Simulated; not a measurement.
SiPNH3: results and run times by method

SiPNH3 (SMILES N1[SiH2][P]1) has 6 atoms, and is taken here as neutral and with spin multiplicity 2. A run at the CCSD(T)/def2-SVP level (65 basis functions) needed 13 s, on 1 thread of an Intel Xeon at 2.5 GHz (Skylake/Cascade Lake). Every run below took under a minute.

Neighbour distances include: Si–P 2.22 Å, P–N 1.76 Å, Si–N 1.74 Å, Si–H 1.50 Å. Single points, run with an electronic-structure code. Settings: unrestricted. Each one ran with 1 thread of an Intel Xeon at 2.5 GHz (Skylake/Cascade Lake).

Method   Basis                       Energy (hartree)  Correlation energy (hartree)  Wall time  Notes
MP2      def2-TZVPP (157 functions)  −686.33705        −0.45342                      14 s       11 frozen orbitals
CCSD(T)  def2-SVP (65 functions)     −685.99950        −0.41044                      13 s       11 frozen orbitals

No ratio is drawn from the two times, since the runs differ in settings.

Another geometry was used too. Neighbour distances include: Si–P 2.19 Å, P–N 1.73 Å, Si–N 1.74 Å, Si–H 1.45 to 1.46 Å. Single point, computed with an electronic-structure code. Settings: def2-SVP (65 functions); unrestricted; no search from other starts. r²SCAN-D4 took 9.7 s on 1 thread of an Intel Xeon at 2.5 GHz (Skylake/Cascade Lake). Result: energy −687.03824 hartree.

A busy host probably lengthened the run of r²SCAN-D4.

The CCSD(T)/def2-SVP run was launched with:
    dft run input.yaml --threads 1 --pin off --max-ram 2610MiB --events-out events.jsonl --progress --plain --runs-dir runs

Times are wall-clock times, each measured once on a host shared with other jobs, which makes it rough. The times of the program are those of a development build of December 2026. Unless noted, its times include a search for a lower state from other starts. Results belong to these settings; their convergence is not shown here.
